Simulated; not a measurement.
# The cost of calculations on LiSiH3S

LiSiH3S has 6 atoms, and is taken here as neutral and with spin multiplicity 1. A run at the CCSD(T)/def2-TZVPP level (145 basis functions) finished in 11 s, on 2 threads of an Arm Neoverse V1. Every run below took under a minute.

Neighbour distances include: Si–S 2.06 Å, Li–S 2.18 Å, Li–Si 2.51 Å, Si–H 1.49 to 1.55 Å. Single points, computed with an electronic-structure code. Settings: def2-TZVPP (145 functions). Hardware for each run: 2 threads of an Arm Neoverse V1.

| Method | Energy (hartree) | Correlation energy (hartree) | HOMO–LUMO gap (eV) | Wall time | Notes |
| --- | --- | --- | --- | --- | --- |
| PBE-D4 | −696.75245 | – | – | 1.5 s |  |
| r²SCAN-D4 | −697.04294 | – | – | 3.7 s |  |
| B3LYP-D4 | −697.15734 | – | – | 2.1 s |  |
| PBE0-D4 | −696.82152 | – | 5.11 | 2.1 s |  |
| ωB97M-V | −697.04142 | – | – | 7.5 s |  |
| CCSD(T) | −696.16058 | −0.40472 | – | 11 s | 10 frozen orbitals |

At the same numerical settings on the same kind of machine, r²SCAN-D4 took about 2.4 times as long as PBE-D4, ωB97M-V about 5.0 times and CCSD(T) about 7.3 times.

The CCSD(T) run was launched with `dft run in.yaml --threads 2 --pin off --events-out ev --progress --plain --max-ram 4352MiB`.

Each time is the wall time of a single run on a host shared with other jobs, which makes it rough. The program was a development build of December 2026, and later builds may differ in speed. Unless noted, its times include a search for a lower state from other starts. Results belong to these settings; their convergence is not shown here.
